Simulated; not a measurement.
# CH3Ga: results and run times by method

CH3Ga has 5 atoms, and is taken here as neutral and with spin multiplicity 3, which need not be its ground state. A run at the CCSDT(Q)/cc-pVDZ level (56 basis functions) needed 13 s, on 1 thread of an Intel Xeon 6975P-C (Granite Rapids). Every run below took under a minute.

Neighbour distances: Ga–C 1.91 Å, Ga–H 1.56 to 1.57 Å, C–H 1.09 Å. Single points, run with an electronic-structure code.

| Method | Basis | Energy (hartree) | Correlation energy (hartree) | Dipole (D) | Wall time | Hardware | Notes |
| --- | --- | --- | --- | --- | --- | --- | --- |
| PBE | cc-pVDZ (56 functions) | −1964.21868 | – | – | 0.72 s | 1 thread, Intel Xeon 6975P-C (Granite Rapids) | unrestricted |
| B97M-V | cc-pVDZ (56 functions) | −1964.20706 | – | – | 3.1 s | 1 thread, Intel Xeon 6975P-C (Granite Rapids) | unrestricted |
| r²SCAN | cc-pVDZ (56 functions) | −1964.54156 | – | 0.46 | 2.1 s | 1 thread, Intel Xeon 6975P-C (Granite Rapids) | unrestricted; also forces |
| HF | cc-pVDZ (56 functions) | −1962.72423 | – | – | 0.45 s | 1 thread, Intel Xeon 6975P-C (Granite Rapids) | unrestricted |
| B3LYP | cc-pVDZ (56 functions) | −1964.62887 | – | – | 1.2 s | 1 thread, Intel Xeon 6975P-C (Granite Rapids) | unrestricted |
| CAM-B3LYP | cc-pVDZ (56 functions) | −1964.66733 | – | – | 1.4 s | 1 thread, Intel Xeon 6975P-C (Granite Rapids) | unrestricted |
| PBE0 | cc-pVDZ (56 functions) | −1964.27229 | – | 0.47 | 1.5 s | 1 thread, Intel Xeon 6975P-C (Granite Rapids) | unrestricted; also forces |
| B2PLYP | cc-pVDZ (56 functions) | −1964.10794 | – | – | 1.4 s | 1 thread, Intel Xeon 6975P-C (Granite Rapids) | 15 frozen orbitals; unrestricted |
| MP2 | 6-31G (44 functions) | −1962.71916 | −0.31384 | – | 0.72 s | 1 thread, Intel Xeon 6975P-C (Granite Rapids) | no frozen orbitals; restricted open-shell; no search from other starts; also forces |
| RPA@PBE | cc-pVDZ (56 functions) | −1963.01060 | −0.31932 | – | 1.1 s | 1 thread, Intel Xeon 6975P-C (Granite Rapids) | 15 frozen orbitals; unrestricted |
| CCSD(T) | cc-pVDZ (56 functions) | −1962.91365 | −0.18942 | – | 2.7 s | 1 thread, Intel Xeon 6975P-C (Granite Rapids) | 15 frozen orbitals; unrestricted; also forces |
| CCSD(T) | cc-pVTZ (115 functions) | −1963.03326 | −0.22680 | – | 3.7 s | 1 × NVIDIA H100 + 2 threads, AMD EPYC 7R13 (Zen 3) | 15 frozen orbitals; unrestricted; also forces |
| CCSDT(Q) | cc-pVDZ (56 functions) | −1962.91475 | −0.19052 | – | 13 s | 1 thread, Intel Xeon 6975P-C (Granite Rapids) | 15 frozen orbitals; unrestricted |

No ratio to PBE/cc-pVDZ is drawn for the higher levels, because of different hardware or settings or searches for a lower state. CCSDT(Q)/cc-pVDZ lies 1.10 millihartree below CCSD(T)/cc-pVDZ.

The CCSDT(Q)/cc-pVDZ run was launched with `dft run in.yaml --threads 1 --pin off --events-out ev --progress --plain --max-ram 2393MiB`.

Times are wall-clock times, each measured once on a shared host, where other jobs can slow it. Other jobs may have used the GPU too. The times of the program are those of a development build of December 2026. Unless noted, its times include a search for a lower state from other starts. Results belong to these settings; their convergence is not shown here.
